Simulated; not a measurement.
Timings for C2H3NSi: PBE, CCSD(T) and more

C2H3NSi has 7 atoms, and is taken here as neutral and with spin multiplicity 1. A run at the CCSD(T)/def2-TZVPP level (177 basis functions) finished in 26 s, on 2 threads of an Arm Neoverse V2.

Neighbour distances include: Si–C 1.71 Å, C–N 1.30 to 1.38 Å, C–C 1.50 Å, Si–H 1.47 to 1.48 Å. Single points, computed with an electronic-structure code. Settings: def2-TZVPP (177 functions). Each run used 2 threads of an Arm Neoverse V2.

Method     Energy (hartree)  Correlation energy (hartree)  HOMO–LUMO gap (eV)  Wall time  Notes
PBE-D4     −421.81652        –                             –                   1.4 s
r²SCAN-D4  −422.01681        –                             –                   3.0 s
B3LYP-D4   −422.15028        –                             –                   2.1 s
PBE0-D4    −421.84230        –                             4.43                1.9 s
ωB97M-V    −422.05094        –                             –                   6.0 s
CCSD(T)    −421.39199        −0.67352                      –                   26 s       8 frozen orbitals

On like hardware and at like settings, r²SCAN-D4 took about 2.1 times as long as PBE-D4, ωB97M-V about 4.3 times and CCSD(T) about 19 times.

The CCSD(T) run was launched with:
    dft run in.yaml --threads 2 --pin off --events-out ev --progress --plain --max-ram 4352MiB

Times are wall-clock times, each measured once on a shared host, where other jobs can slow it. The program was a development build of December 2026, and later builds may differ in speed. Unless noted, its times include a search for a lower state from other starts. The results hold for the settings shown, and need not be converged.
